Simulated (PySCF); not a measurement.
# Timings for C5H4N: LDA, HSE06 and more

C5H4N (SMILES [c]1ccccn1) has 10 atoms, and is taken here as neutral and with spin multiplicity 2. A run at the HSE06/def2-TZVP level (210 basis functions) took 37 s in PySCF, on 1 thread of an Arm Neoverse V2. Every run below took under a minute.

Neighbour distances: C–N 1.28 to 1.34 Å, C–C 1.39 to 1.40 Å, C–H 1.09 Å. Single points, computed with PySCF 2.14.0 (with in-house routines). Settings: def2-TZVP (210 functions); unrestricted; density fitting. Hardware for each run: 1 thread of an Arm Neoverse V2.
- LDA: 18 s; energy −245.48854 hartree, dipole 2.87 D
- OPBE: 27 s; energy −247.58670 hartree, dipole 2.68 D
- HSE06: 37 s; energy −247.42151 hartree, dipole 2.78 D
- PBE0-D3(BJ): 24 s; energy −247.40715 hartree, dipole 2.78 D

On like hardware and at like settings, PBE0-D3(BJ) took about 1.3 times as long as LDA.

Times are wall-clock times, each measured once on a host shared with other jobs, which makes it rough. The results hold for the settings shown, and need not be converged.
